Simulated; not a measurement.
# How long does r²SCAN take for CH6AlNZn?

CH6AlNZn has 10 atoms, and is taken here as neutral and with spin multiplicity 1. A run at the r²SCAN-D4/def2-SVP level (107 basis functions) finished in 2.3 s, on 2 threads of an Arm Neoverse V1.

Neighbour distances include: Zn–Al 2.65 Å, Al–N 2.01 Å, C–N 1.28 Å, Al–H 1.57 to 1.60 Å. Single points, run with an electronic-structure code. Each run used 2 threads of an Arm Neoverse V1.

| Method | Basis | Energy (hartree) | Wall time | Notes |
| --- | --- | --- | --- | --- |
| r²SCAN-D4 | def2-SVP (107 functions) | −2117.73043 | 2.3 s | no search from other starts |
| HF | STO-3G (43 functions) | −2090.74001 | 1.9 s |  |

No cost ratio is given, since the runs differ in settings.

The r²SCAN-D4/def2-SVP run was launched with `dft run input.yaml --threads 2 --pin off --max-ram 4350MiB --events-out events.jsonl --progress --plain --runs-dir runs`.

Each time is the wall time of a single run on a shared host, where other jobs can slow it. The times of the program are those of a development build of December 2026. Unless noted, its times include a search for a lower state from other starts. The results hold for the settings shown, and need not be converged.
